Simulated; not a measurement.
# C2H5ClN2 at 11 levels of theory: results, times and hardware

C2H5ClN2 (SMILES CN=C(N)Cl) has 10 atoms, and is taken here as neutral and with spin multiplicity 1. A run at the CCSD(T)/def2-TZVPP level (236 basis functions) took 2.2 min, on 4 threads of an Arm Neoverse V1. Every run below took under five minutes.

Neighbour distances: C–Cl 1.78 Å, C–N 1.25 to 1.43 Å, N–H 1.00 to 1.01 Å, C–H 1.09 to 1.10 Å. Single points, computed with an electronic-structure code. Hardware for each run: 4 threads of an Arm Neoverse V1.

| Method | Basis | Energy (hartree) | Correlation energy (hartree) | HOMO–LUMO gap (eV) | Dipole (D) | Wall time | Notes |
| --- | --- | --- | --- | --- | --- | --- | --- |
| BLYP-D4 | def2-TZVPP (236 functions) | −648.95936 | – | 5.49 | – | 2.0 s |  |
| revPBE-D4 | def2-TZVPP (236 functions) | −648.90183 | – | 5.53 | – | 1.9 s |  |
| B97M-V | def2-TZVPP (236 functions) | −648.87600 | – | 6.17 | – | 8.0 s |  |
| r²SCAN-D4 | def2-TZVPP (236 functions) | −648.87779 | – | 5.99 | 1.46 | 4.6 s | also forces |
| HSE06-D4 | def2-TZVPP (236 functions) | −648.62909 | – | 7.03 | – | 2.9 s |  |
| PBE0-D4 | def2-TZVPP (236 functions) | −648.64722 | – | 7.82 | – | 2.7 s |  |
| ωB97X-V | def2-TZVPP (236 functions) | −648.88337 | – | 12.34 | – | 7.0 s |  |
| PBE-QIDH | def2-TZVPP (236 functions) | −648.52604 | – | – | – | 5.0 s | 9 frozen orbitals |
| MP2 | def2-QZVPP (448 functions) | −648.15000 | −1.00805 | – | – | 19 s | 9 frozen orbitals |
| RPA@PBE | def2-TZVPP (236 functions) | −648.56259 | −1.49948 | – | – | 4.9 s | 9 frozen orbitals |
| CCSD(T) | def2-TZVPP (236 functions) | −648.13647 | −1.01593 | – | – | 2.2 min | 9 frozen orbitals |

At the same numerical settings on the same kind of machine, PBE-QIDH/def2-TZVPP took about 2.4 times as long as BLYP-D4/def2-TZVPP, RPA@PBE/def2-TZVPP about 2.4 times and CCSD(T)/def2-TZVPP about 65 times. No ratio to BLYP-D4/def2-TZVPP is drawn for r²SCAN-D4/def2-TZVPP or MP2/def2-QZVPP, since the runs differ in settings.

The CCSD(T)/def2-TZVPP run was launched with `dft run in.yaml --threads 4 --pin off --events-out ev --progress --plain --max-ram 10444MiB`.

Times are wall-clock times, each measured once on a host shared with other jobs, which makes it rough. The program was a development build of December 2026, and later builds may differ in speed. Unless noted, its times include a search for a lower state from other starts. The results hold for the settings shown, and need not be converged.
